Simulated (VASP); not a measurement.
# Timings for CsTiF6: LDA, r²SCAN and more

The system is a crystal of composition CsTiF6. A run at the r²SCAN level (8 atoms, 4×4×4 k mesh) needed 16 min in VASP, with 1 MPI rank on an AMD EPYC 7R13 (Zen 3).

Starting cell: 8 atoms, space group Fm-3m, edges of 6.737 Å, angles of 60°, 27.02 Å³ per atom. Relaxations of cell and atoms, run with VASP 6.6.1. Further output: populations. Settings: plane waves to 600 eV with PAW (Cs_sv, F, Ti_sv); spin-polarised. Each run used 1 MPI rank on an Intel Xeon.

| Method | k mesh | Relaxed volume (Å³/atom) | Gap (eV) | Net moment (μB) | Wall time |
| --- | --- | --- | --- | --- | --- |
| LDA | 4×4×4 | 26.10 | none | 0.99 | 25 min |
| PBEsol | 5×5×5 | 28.06 | none | 1.00 | 31 min |

No cost ratio is given, since the runs differ in settings.

Another cell: 8 atoms, space group Fm-3m, edges of 6.915 Å, angles of 60°, 29.22 Å³ per atom. Single point with forces, stress and populations, computed with VASP 6.6.1. Settings: plane waves to 660 eV with PAW (Cs_sv, F, Ti_sv); a 4×4×4 k mesh; spin-polarised. r²SCAN took 16 min with 1 MPI rank on an AMD EPYC 7R13 (Zen 3). Result: no gap, pressure 0.1 GPa, largest force 0.153 eV/Å, net moment 0.98 μB.

The time of r²SCAN includes a first step with PBE, which took 4.3 min.

Each step of the r²SCAN run was launched with `mpirun -np 1 vasp_std > vasp.out`.

Each time is the wall time of a single run on a host shared with other jobs, which makes it rough. Results belong to these settings; their convergence is not shown here.
